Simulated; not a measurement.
# GaBSiH3OF: results and run times by method

GaBSiH3OF has 8 atoms, and is taken here as neutral and with spin multiplicity 1. A run at the r²SCAN-D4/def2-SVP level (107 basis functions) needed 1.1 s, on 2 threads of an Intel Xeon 6975P-C (Granite Rapids).

Neighbour distances include: Ga–O 2.00 Å, Si–O 1.74 Å, B–Si 1.91 Å, B–F 1.47 Å. Single points, run with an electronic-structure code. Each one ran with 2 threads of an Intel Xeon 6975P-C (Granite Rapids).
- r²SCAN-D4 (def2-SVP, 107 functions; no search from other starts): 1.1 s; energy −2415.52964 hartree, HOMO–LUMO gap 3.42 eV
- HF (STO-3G, 45 functions): 0.54 s; energy −2384.51445 hartree

No cost ratio is given, since the runs differ in settings.

The r²SCAN-D4/def2-SVP run was launched with `dft run input.yaml --threads 2 --pin off --max-ram 4350MiB --events-out events.jsonl --progress --plain --runs-dir runs`.

Each time is the wall time of a single run on a shared host, where other jobs can slow it. The program was a development build of December 2026, and later builds may differ in speed. Unless noted, its times include a search for a lower state from other starts. Results belong to these settings; their convergence is not shown here.
